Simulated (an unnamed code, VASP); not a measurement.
AlN at 14 levels of theory: results, times and hardware

The system is a crystal of composition AlN. A run at the G₀W₀+BSE@LDA level (2 atoms, 5×5×5 k mesh) needed 91 s in VASP, with 1 MPI rank on an Intel Xeon Platinum 8259CL (Cascade Lake).

Cell: 2 atoms, space group Fm-3m, edges of 2.877 Å, angles of 60°, 8.42 Å³ per atom. Single points, run with VASP 6.6.1. Settings: no spin polarisation.

Method        Basis                      k mesh  Gap (eV)  Lowest direct exciton (eV)  Pressure (GPa)  Wall time  Hardware                                                 Notes
PBE-D3(BJ)    PAW (Al, N), 520 eV        8×8×8   4.42      –                           −6.6            3.3 s      1 MPI rank, Intel Xeon Platinum 8488C (Sapphire Rapids)
PBEsol        PAW (Al, N), 520 eV        8×8×8   4.37      –                           −4.6            2.5 s      1 MPI rank, Intel Xeon 6975P-C (Granite Rapids)
r²SCAN        PAW (Al, N), 520 eV        8×8×8   5.29      –                           −6.9            14 s       1 MPI rank, Intel Xeon 6975P-C (Granite Rapids)
B3LYP         PAW (Al, N), 520 eV        6×6×6   6.24      –                           −2.5            13 min     1 MPI rank, Intel Xeon Platinum 8259CL (Cascade Lake)
HSE06         PAW (Al, N), 520 eV        8×8×8   5.77      –                           −7.5            24 min     1 MPI rank, Intel Xeon 6975P-C (Granite Rapids)
PBE0          PAW (Al, N), 520 eV        8×8×8   6.53      –                           −7.5            11 min     1 MPI rank, Intel Xeon 6975P-C (Granite Rapids)          also fields on a grid
G₀W₀@PBE      PAW (Al_GW, N_GW), 520 eV  5×5×5   6.71      –                           –               86 s       1 MPI rank, Intel Xeon Platinum 8488C (Sapphire Rapids)  105 bands; screening to 260 eV; PRECFOCK = Fast
G₀W₀@r²SCAN   PAW (Al_GW, N_GW), 500 eV  5×5×5   6.91      –                           –               3.3 min    1 MPI rank, Intel Xeon Platinum 8259CL (Cascade Lake)    108 bands; screening to 150 eV; PRECFOCK = Fast
QSGW₀@PBE     PAW (Al_GW, N_GW), 500 eV  6×6×6   6.38      –                           –               9.4 min    1 MPI rank, Intel Xeon 6975P-C (Granite Rapids)          42 bands; screening to 100 eV; 4 iterations; PRECFOCK = Fast
G₀W₀+BSE@LDA  PAW (Al_GW, N_GW), 500 eV  5×5×5   6.51      6.47                        –               91 s       1 MPI rank, Intel Xeon Platinum 8259CL (Cascade Lake)    78 bands; screening to 120 eV; BSE over 3 filled and 4 empty bands; PRECFOCK = Fast in GW

No ratio to PBE-D3(BJ) is drawn for the higher levels, since the runs differ in hardware or settings. The gap is 1.35 eV wider with HSE06 than with PBE-D3(BJ). The 6.71 eV of G₀W₀@PBE is a quasiparticle gap; its starting point has 5.03 eV. The exciton of G₀W₀+BSE@LDA is to be compared with that run's direct quasiparticle gap of 7.07 eV. The times of r²SCAN, B3LYP, HSE06 and PBE0 include a first step with PBE, which took 3.6 s, 3.7 s, 4.1 s and 2.4 s. Of the 91 s for G₀W₀+BSE@LDA, the GW step itself took 61 s and the BSE step took 24 s.

The starting cell is the same as above. Relaxations of cell and atoms, computed with the unnamed code. Settings: no spin polarisation.

Method  Basis        k mesh    Relaxed volume (Å³/atom)  Gap (eV)  Notes
PBE-D4  PAW, 420 eV  11×11×11  8.21                      4.82
r²SCAN  PAW, 500 eV  10×10×10  8.23                      5.52      also fields on a grid
HF      PAW, 420 eV  6×6×6     8.13                      14.21
PBE0    PAW, 420 eV  6×6×6     8.18                      6.90      also fields on a grid

No ratio to PBE-D4 is drawn for r²SCAN or PBE0, since the runs differ in hardware and settings.

The cell is the same as at the start above. Single points, run with the unnamed code. Settings: a 6×6×6 k mesh; no spin polarisation.

Method       Basis                            Gap (eV)  Pressure (GPa)  Notes
PBE          PAW with unfrozen cores, 340 eV  4.44      0.3             also forces and stress
G₀W₀@PBEsol  PAW, 420 eV                      6.21      –               124 empty bands; screening to 220 eV; contour deformation

The 6.21 eV of G₀W₀@PBEsol is a quasiparticle gap; its starting point has 4.37 eV.

Each step of the G₀W₀+BSE@LDA run was launched with:
    mpirun -np 1 vasp_std > vasp.out

Times are wall-clock times, each measured once on a shared host, where other jobs can slow it. Gaps are read on the k mesh, which can miss the band edges. Results belong to these settings; their convergence is not shown here.
